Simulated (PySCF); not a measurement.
# Timings for C6H12O2Si: HF and B3LYP

C6H12O2Si (SMILES COC(=O)C1CC[SiH2]C1) has 21 atoms, and is taken here as neutral and with spin multiplicity 1. A run at the B3LYP/def2-SVP level (190 basis functions) finished in 17 s in PySCF, on 1 thread of an Arm Neoverse V2.

Neighbour distances include: Si–C 1.91 Å, C–O 1.20 to 1.42 Å, C–C 1.51 to 1.54 Å, Si–H 1.46 Å. Single points, computed with PySCF 2.14.0 (with in-house routines). Settings: density fitting. Each run used 1 thread of an Arm Neoverse V2.

| Method | Basis | Energy (hartree) | HOMO–LUMO gap (eV) | Dipole (D) | Wall time |
| --- | --- | --- | --- | --- | --- |
| HF | cc-pVDZ (190 functions) | −672.89453 | 15.30 | 2.03 | 5.6 s |
| B3LYP | def2-SVP (190 functions) | −675.46093 | 7.46 | 1.79 | 17 s |

No ratio is drawn from the two times, since the runs differ in settings.

Each time is the wall time of a single run on a host shared with other jobs, which makes it rough. The results hold for the settings shown, and need not be converged.
